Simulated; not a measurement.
# How long does HSE06 take for Cd32Se18S14?

The system is an interface cell of composition Cd32Se18S14. A run at the HSE06 level (64 atoms, 3×4×1 k mesh) took 21 min, on one NVIDIA H100 GPU and 4 threads of an AMD EPYC 7R13 (Zen 3).

Cell: 64 atoms, edges of 7.001, 4.302 and 57.382 Å, angles of 90°. Single point with forces, populations and analysis of states, run with an electronic-structure code. Settings: plane waves to 420 eV with PAW; a 3×4×1 k mesh; no spin polarisation. HSE06 took 21 min on one NVIDIA H100 GPU and 4 threads of an AMD EPYC 7R13 (Zen 3). Result: gap 1.61 eV, largest force 0.022 eV/Å.

Another structure of this composition, at the start: 64 atoms, edges of 7.001, 4.302 and 57.717 Å, angles of 90°. Relaxation of the atoms and part of the cell, run with an electronic-structure code. Further output: populations. Settings: plane waves to 420 eV with PAW; a 4×6×1 k mesh; no spin polarisation. PBEsol took 1.7 min on one NVIDIA H100 GPU and 4 threads of an AMD EPYC 7R13 (Zen 3). Result: gap 0.55 eV.

The HSE06 run was launched with `dft run in.yaml --threads 4 --pin off --max-ram 42750MiB --runs-dir r --events-out ev --progress --plain --backend cuda --devices 0, --max-vram 37GiB`.

Each time is the wall time of a single run on a host shared with other jobs, which makes it rough. Other jobs may have used the GPU too. The program was a development build of December 2026, and later builds may differ in speed. Gaps lie between the cell's highest filled and lowest empty level on the k mesh. The results hold for the settings shown, and need not be converged.
